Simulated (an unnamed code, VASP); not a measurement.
# TiAl: results and run times by method

The system is a crystal of composition TiAl. A relaxation of cell and atoms at the B3LYP level (2 atoms, 4×4×4 k mesh) needed 1.7 min in the unnamed code, on one NVIDIA H100 GPU and 2 threads of an AMD EPYC 7R13 (Zen 3).

Starting cell: 2 atoms, space group Pm-3m, edges of 3.179 Å, angles of 90°, 16.06 Å³ per atom. Relaxations of cell and atoms, computed with the unnamed code. Settings: no spin polarisation.

| Method | Basis | k mesh | Relaxed volume (Å³/atom) | Gap (eV) | Wall time | Hardware | Notes |
| --- | --- | --- | --- | --- | --- | --- | --- |
| PBE-D4 | PAW, 420 eV | 8×8×8 | 15.78 | none | 2.7 s | 2 threads, Arm Neoverse V2 |  |
| PBEsol | PAW, 420 eV | 8×8×8 | 15.74 | none | 2.3 s | 2 threads, Arm Neoverse V2 |  |
| r²SCAN | PAW, 500 eV | 8×8×8 | 15.97 | none | 4.9 s | 2 threads, Arm Neoverse V1 |  |
| HF | PAW, 420 eV | 4×4×4 | 16.44 | none | 50 s | 2 threads, Intel Xeon Platinum 8259CL (Cascade Lake) |  |
| B3LYP | PAW, 420 eV | 4×4×4 | 16.30 | none | 1.7 min | 1 × NVIDIA H100 + 2 threads, AMD EPYC 7R13 (Zen 3) | also fields on a grid |
| HSE06 | PAW, 420 eV | 4×4×4 | 15.92 | none | 80 s | 1 × NVIDIA H100 + 2 threads, AMD EPYC 7R13 (Zen 3) | also fields on a grid |
| PBE0 | PAW, 420 eV | 4×4×4 | 15.96 | none | 57 s | 1 × NVIDIA H100 + 2 threads, AMD EPYC 7R13 (Zen 3) |  |

No ratio to PBE-D4 is drawn for the higher levels, since the runs differ in hardware and settings.

The cell is the same as at the start above. Single points, computed with VASP 6.6.1. Settings: plane waves to 520 eV with PAW (Al, Ti_sv); no spin polarisation.

| Method | k mesh | Gap (eV) | Pressure (GPa) |
| --- | --- | --- | --- |
| LDA | 8×8×8 | none | −5.7 |
| r²SCAN | 8×8×8 | none | −0.7 |
| HF | 4×4×4 | none | 5.5 |
| B3LYP | 4×4×4 | none | 1.7 |

Each step of the B3LYP (VASP) run was launched with `mpirun -np 1 vasp_std > vasp.out`.

Times are wall-clock times, each measured once on a host shared with other jobs, which makes it rough. Other jobs may have used the GPU too. The unnamed code was a development build of December 2026, and later builds may differ in speed. The 4×4×4 mesh is coarse, and a denser one would cost more. The results hold for the settings shown, and need not be converged.
